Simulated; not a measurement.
# C2H8BClSi: results and run times by method

C2H8BClSi (SMILES BCC[SiH2]Cl) has 13 atoms, and is taken here as neutral and with spin multiplicity 1. A run at the CCSD(T)/def2-TZVPP level (289 basis functions) needed 3.3 min, on 4 threads of an AMD EPYC 7R43 (Zen 3). Every run below took under five minutes.

Neighbour distances include: Si–Cl 2.07 Å, Si–C 1.86 Å, C–C 1.53 Å, B–C 1.55 Å. Single points, computed with an electronic-structure code. Each one ran with 4 threads of an AMD EPYC 7R43 (Zen 3).

| Method | Basis | Energy (hartree) | Correlation energy (hartree) | HOMO–LUMO gap (eV) | Dipole (D) | Wall time | Notes |
| --- | --- | --- | --- | --- | --- | --- | --- |
| PBE-D4 | def2-TZVPP (289 functions) | −855.15966 | – | 4.52 | 1.38 | 3.0 s | also forces |
| r²SCAN-D4 | def2-TZVPP (289 functions) | −855.53245 | – | 5.22 | 1.47 | 5.5 s | also forces |
| B3LYP-D4 | def2-TZVPP (289 functions) | −855.72423 | – | 6.39 | 1.49 | 6.5 s | also forces |
| PBE0-D4 | def2-TZVPP (289 functions) | −855.25378 | – | 6.83 | – | 3.7 s |  |
| ωB97X-V | def2-TZVPP (289 functions) | −855.52026 | – | 11.40 | – | 8.5 s |  |
| B2PLYP | def2-TZVPP (289 functions) | −855.29960 | – | – | – | 7.5 s | 13 frozen orbitals |
| MP2 | def2-QZVPP (551 functions) | −854.45751 | −0.82057 | – | – | 30 s | 13 frozen orbitals |
| CCSD(T) | def2-TZVPP (289 functions) | −854.47348 | −0.86346 | – | – | 3.3 min | 13 frozen orbitals |

At the same numerical settings on the same kind of machine, r²SCAN-D4/def2-TZVPP took about 1.8 times as long as PBE-D4/def2-TZVPP, and B3LYP-D4/def2-TZVPP about 2.2 times. No ratio to PBE-D4/def2-TZVPP is drawn for the other higher levels, since the runs differ in settings.

The CCSD(T)/def2-TZVPP run was launched with `dft run in.yaml --threads 4 --pin off --events-out ev --progress --plain --max-ram 10444MiB`.

Times are wall-clock times, each measured once on a host shared with other jobs, which makes it rough. The times of the program are those of a development build of December 2026. Unless noted, its times include a search for a lower state from other starts. Results belong to these settings; their convergence is not shown here.
